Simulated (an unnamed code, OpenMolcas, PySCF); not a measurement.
# The cost of calculations on C5H8O2

C5H8O2 (SMILES C=C(C)C(=O)OC) has 15 atoms, and is taken here as neutral and with spin multiplicity 1. A run at the CCSD(T)/def2-TZVPP level (329 basis functions) finished in 12 s in the unnamed code, on one NVIDIA H100 GPU and 2 threads of an AMD EPYC 7R13 (Zen 3).

Neighbour distances: C–O 1.20 to 1.42 Å, C–C 1.33 to 1.49 Å, C–H 1.08 to 1.09 Å. Single points, computed with the unnamed code. Each one ran with one NVIDIA H100 GPU and 2 threads of an AMD EPYC 7R13 (Zen 3).

| Method | Basis | Energy (hartree) | Correlation energy (hartree) | HOMO–LUMO gap (eV) | Dipole (D) | Wall time | Notes |
| --- | --- | --- | --- | --- | --- | --- | --- |
| PBE-D4 | def2-TZVPP (329 functions) | −345.51638 | – | 4.20 | 1.94 | 7.0 s | also forces |
| r²SCAN-D4 | def2-TZVPP (329 functions) | −345.73632 | – | 4.67 | 1.98 | 5.5 s | also forces |
| PBE0-D4 | def2-TZVPP (329 functions) | −345.53409 | – | 6.60 | – | 4.8 s |  |
| ωB97M-V | def2-TZVPP (329 functions) | −345.78846 | – | 10.99 | 1.91 | 6.0 s | also forces |
| ωB97X-V | def2-TZVPP (329 functions) | −345.81810 | – | 11.16 | – | 7.0 s |  |
| B2PLYP | def2-TZVPP (329 functions) | −345.64919 | – | – | – | 4.1 s | 7 frozen orbitals |
| MP2 | def2-QZVPP (639 functions) | −345.24530 | −1.37392 | – | – | 6.5 s | 7 frozen orbitals |
| CCSD(T) | def2-TZVPP (329 functions) | −345.23727 | −1.38132 | – | – | 12 s | 7 frozen orbitals |

No ratio to PBE-D4/def2-TZVPP is drawn for the higher levels, because of different settings or a GPU on a shared host.

Another geometry was used too. Neighbour distances: C–O 1.21 to 1.42 Å, C–C 1.34 to 1.51 Å, C–H 1.09 to 1.10 Å. Single points, run with the unnamed code. Settings: def2-SVP (138 functions). Each one ran with 8 threads of an Arm Neoverse V2.

| Method | Energy (hartree) | Correlation energy (hartree) | Wall time | Notes |
| --- | --- | --- | --- | --- |
| PBE | −345.11398 | – | 0.68 s |  |
| HF | −343.45908 | – | 0.28 s |  |
| RPA@PBE | −345.04174 | −1.64550 | 1.4 s | 7 frozen orbitals |

No ratio to PBE is drawn for RPA@PBE, because of a very short run.

Neighbour distances: C–O 1.20 to 1.42 Å, C–C 1.33 to 1.49 Å, C–H 1.08 to 1.09 Å. Single points, computed with OpenMolcas 26.06. Settings: 6-31G* (114 functions). Hardware for each run: 1 thread of an Arm Neoverse V2.

| Method | Energy (hartree) | Correlation energy (hartree) | HOMO–LUMO gap (eV) | Dipole (D) | Notes |
| --- | --- | --- | --- | --- | --- |
| PBE | −345.35530 | – | 4.24 | 1.79 | also forces |
| r²SCAN | −345.58033 | – | 4.73 | 1.84 | also forces |
| HF | −343.71527 | – | 13.30 | 1.82 | also forces |
| PBE0 | −345.38269 | – | 6.76 | 1.79 | also forces |
| B2PLYP | −345.40872 | – | – | – | 7 frozen orbitals |
| MP2 | −344.69257 | −0.97730 | – | – | 7 frozen orbitals |

The geometry is the same as just above. Single points, run with PySCF 2.14.0. Settings: 6-31G* (114 functions). Hardware for each run: 1 thread of an Arm Neoverse V2.

| Method | Energy (hartree) | HOMO–LUMO gap (eV) | Dipole (D) |
| --- | --- | --- | --- |
| PBE | −345.35530 | 4.24 | 1.79 |
| r²SCAN | −345.58035 | 4.73 | 1.84 |
| PBE0 | −345.38269 | 6.76 | 1.79 |

The CCSD(T)/def2-TZVPP run was launched with `dft run in.yaml --threads 2 --pin off --events-out ev --progress --plain --max-ram 22528MiB --backend cuda --devices 0, --max-vram 18GiB`.

Times are wall-clock times, each measured once on a host shared with other jobs, which makes it rough. Other jobs may have used the GPU too. The times of the unnamed code are those of a development build of December 2026. Unless noted, its times include a search for a lower state from other starts. The results hold for the settings shown, and need not be converged.
